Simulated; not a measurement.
Timings for Mg5S4I2: PBE, CCSD(T) and more

Mg5S4I2 has 11 atoms, and is taken here as neutral and with spin multiplicity 1. A run at the CCSD(T)/def2-SVP level (214 basis functions) took 18 s, on one NVIDIA H100 GPU and 2 threads of an AMD EPYC 7R13 (Zen 3), building on an earlier run. Every run below took under a minute.

Neighbour distances: Mg–I 2.71 to 2.94 Å, Mg–S 2.32 to 2.52 Å, Mg–Mg 3.02 to 3.29 Å. Single points, run with an electronic-structure code. Settings: no search from other starts; core potential; started from an earlier run. Each one ran with one NVIDIA H100 GPU and 2 threads of an AMD EPYC 7R13 (Zen 3).

Method     Basis                      Energy (hartree)  Correlation energy (hartree)  HOMO–LUMO gap (eV)  Dipole (D)  Wall time  Notes
PBE-D4     def2-TZVP (408 functions)  −3187.98086       –                             2.29                4.46        8.5 s      density fitting; also forces
r²SCAN-D4  def2-TZVP (408 functions)  −3189.31268       –                             2.89                –           7.5 s      density fitting
PBE0-D4    def2-TZVP (408 functions)  −3188.26431       –                             4.02                4.80        6.5 s      density fitting; also forces
MP2        def2-TZVP (408 functions)  −3184.86471       −2.65230                      –                   –           11 s       33 frozen orbitals
RPA@PBE    def2-TZVP (408 functions)  −3185.90830       −3.80777                      –                   –           13 s       33 frozen orbitals
CCSD(T)    def2-SVP (214 functions)   −3182.32041       −1.02126                      –                   –           18 s       33 frozen orbitals

No ratio to PBE-D4/def2-TZVP is drawn for the higher levels, because of different settings or a start from an earlier run.

The CCSD(T)/def2-SVP run was launched with:
    dft run in.yaml --threads 2 --pin off --events-out ev --progress --plain --max-ram 32768MiB --backend cuda --devices 0, --max-vram 18GiB

Each time is the wall time of a single run on a shared host, where other jobs can slow it. Other jobs may have used the GPU too. The times of the program are those of a development build of December 2026. Results belong to these settings; their convergence is not shown here.
